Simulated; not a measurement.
# Timings for GeHIF: LDA, CCSD(T) and more

GeHIF (SMILES [F][GeH][I]) has 4 atoms, and is taken here as neutral and with spin multiplicity 2. A run at the CCSD(T)/def2-TZVPP level (143 basis functions) needed 1.7 min, on 4 threads of an Arm Neoverse V2. Every run below took under five minutes.

Neighbour distances: Ge–I 2.51 Å, Ge–F 1.74 Å, Ge–H 1.56 Å. Single points, run with an electronic-structure code. Settings: unrestricted; core potential. Each run used 4 threads of an Arm Neoverse V2.

| Method | Basis | Energy (hartree) | Correlation energy (hartree) | Dipole (D) | Wall time | Notes |
| --- | --- | --- | --- | --- | --- | --- |
| LDA | def2-TZVPP (143 functions) | −2471.02779 | – | – | 0.85 s |  |
| revPBE-D4 | def2-TZVPP (143 functions) | −2475.09762 | – | – | 1.6 s |  |
| B97M-V | def2-TZVPP (143 functions) | −2474.79897 | – | – | 7.0 s |  |
| r²SCAN-D4 | def2-TZVPP (143 functions) | −2475.31077 | – | 1.72 | 4.1 s | also forces |
| HSE06-D4 | def2-TZVPP (143 functions) | −2474.89533 | – | – | 2.3 s |  |
| PBE0-D4 | def2-TZVPP (143 functions) | −2474.90006 | – | – | 2.1 s |  |
| ωB97X-V | def2-TZVPP (143 functions) | −2474.99898 | – | – | 6.5 s |  |
| B2PLYP | def2-TZVPP (143 functions) | −2474.65298 | – | – | 3.7 s | 14 frozen orbitals |
| MP2 | def2-QZVPP (258 functions) | −2473.62486 | −1.43086 | – | 8.5 s | 14 frozen orbitals |
| RPA@PBE | def2-TZVPP (143 functions) | −2473.43430 | −1.34925 | – | 3.2 s | 14 frozen orbitals |
| CCSD(T) | def2-TZVPP (143 functions) | −2473.11896 | −0.97360 | – | 1.7 min | 14 frozen orbitals |

No ratio to LDA/def2-TZVPP is drawn for the higher levels, because of different settings or searches for a lower state.

The CCSD(T)/def2-TZVPP run was launched with `dft run in.yaml --threads 4 --pin off --events-out ev --progress --plain --max-ram 10444MiB`.

Times are wall-clock times, each measured once on a shared host, where other jobs can slow it. The times of the program are those of a development build of December 2026. Unless noted, its times include a search for a lower state from other starts. Results belong to these settings; their convergence is not shown here.
